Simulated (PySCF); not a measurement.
# C4H4F2O2 at 3 levels of theory: results, times and hardware

C4H4F2O2 (SMILES C=CC(=O)OC(F)F) has 12 atoms, and is taken here as neutral and with spin multiplicity 1. An NMR calculation at the PBE0/pcSseg-1 level (156 basis functions) needed 13 s in PySCF, on 1 thread of an Arm Neoverse V1.

Neighbour distances: C–F 1.34 Å, C–O 1.20 to 1.38 Å, C–C 1.33 to 1.47 Å, C–H 1.08 to 1.10 Å. NMR calculations, run with PySCF 2.14.0 (with in-house routines). Settings: pcSseg-1 (156 functions); density fitting. Each one ran with 1 thread of an Arm Neoverse V1.

| Method | Mean C shielding (ppm) | Mean H shielding (ppm) | HOMO–LUMO gap (eV) | Wall time | Notes |
| --- | --- | --- | --- | --- | --- |
| BP86 | 40.7 | 24.76 | 4.19 | 24 s | also field gradients and a triplet excitation |
| KT3 | 52.5 | 25.02 | 4.36 | 25 s | also field gradients and a triplet excitation |
| PBE0 | 43.4 | 24.46 | 6.76 | 13 s | continuum solvent, acetonitrile |

No ratio to BP86 is drawn for PBE0, since the runs differ in settings.

Times are wall-clock times, each measured once on a shared host, where other jobs can slow it. The results hold for the settings shown, and need not be converged.
